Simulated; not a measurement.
# How long does HSE06 take for Li64NO31?

The system is a supercell of composition Li64NO31 with a charge of +1 per cell. A run at the HSE06 level (96 atoms, 1×1×1 shifted k mesh) took 23 s, on one NVIDIA GB200 GPU and 8 threads of an Arm Neoverse V2. Every run below took under a minute.

Cell: 96 atoms, edges of 9.160 Å, angles of 90°, 8.01 Å³ per atom. Single point with forces, populations and analysis of states, computed with an electronic-structure code. Settings: plane waves to 420 eV with PAW; a 1×1×1 shifted k mesh; spin-polarised; symmetry off. HSE06 took 23 s on one NVIDIA GB200 GPU and 8 threads of an Arm Neoverse V2. Result: gap 1.75 eV, largest force 0.450 eV/Å, net moment 2.00 μB.

Starting cell: 96 atoms, edges of 9.160 Å, angles of 90°, 8.01 Å³ per atom. Its atoms' positions may differ from those above. Relaxation of the atoms, run with an electronic-structure code. Further output: populations. Settings: plane waves to 420 eV with PAW; a 1×1×1 shifted k mesh; spin-polarised; symmetry off. PBEsol took 7.4 s on one NVIDIA GB200 GPU and 8 threads of an Arm Neoverse V2. Result: gap 0.36 eV, net moment 2.00 μB.

The HSE06 run was launched with `dft run in.yaml --threads 8 --pin off --max-ram 118750MiB --runs-dir r --events-out ev --progress --plain --backend cuda --devices 0, --max-vram 170GiB`.

Times are wall-clock times, each measured once on a host shared with other jobs, which makes it rough. Other jobs may have used the GPU too. The times of the program are those of a development build of December 2026. With spin, its times can include a search for a lower state. Gaps lie between the cell's highest filled and lowest empty level on the k mesh. The results hold for the settings shown, and need not be converged.
